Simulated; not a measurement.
# The cost of calculations on GaSiH3OCl

GaSiH3OCl (SMILES Cl[SiH2][OH+][Ga]) has 7 atoms, and is taken here with a charge of +1 and with spin multiplicity 3, which need not be its ground state. A run at the PBE0/def2-TZVPD level (210 basis functions) needed 40 s, on 1 thread of an Intel Xeon 6975P-C (Granite Rapids).

Neighbour distances include: Ga–O 2.29 Å, Si–Cl 2.09 Å, Si–O 1.72 Å, Si–H 1.47 Å. Single point, run with an electronic-structure code. Settings: def2-TZVPD (210 functions); unrestricted. PBE0 took 40 s on 1 thread of an Intel Xeon 6975P-C (Granite Rapids). Result: energy −2750.73073 hartree.

Another geometry was used too. Neighbour distances include: Ga–O 2.18 Å, Si–Cl 1.97 Å, Si–O 1.76 Å, Si–H 1.46 Å. Single point, run with an electronic-structure code. Settings: def2-SVP (97 functions); unrestricted; no search from other starts. r²SCAN-D4 took 4.2 s on 1 thread of an Intel Xeon 6975P-C (Granite Rapids). Result: energy −2750.62979 hartree.

The PBE0/def2-TZVPD run was launched with `dft run input.yaml --threads 1 --pin off --max-ram 2610MiB --events-out events.jsonl --progress --plain --runs-dir runs`.

Each time is the wall time of a single run on a host shared with other jobs, which makes it rough. The program was a development build of December 2026, and later builds may differ in speed. Unless noted, its times include a search for a lower state from other starts. The results hold for the settings shown, and need not be converged.
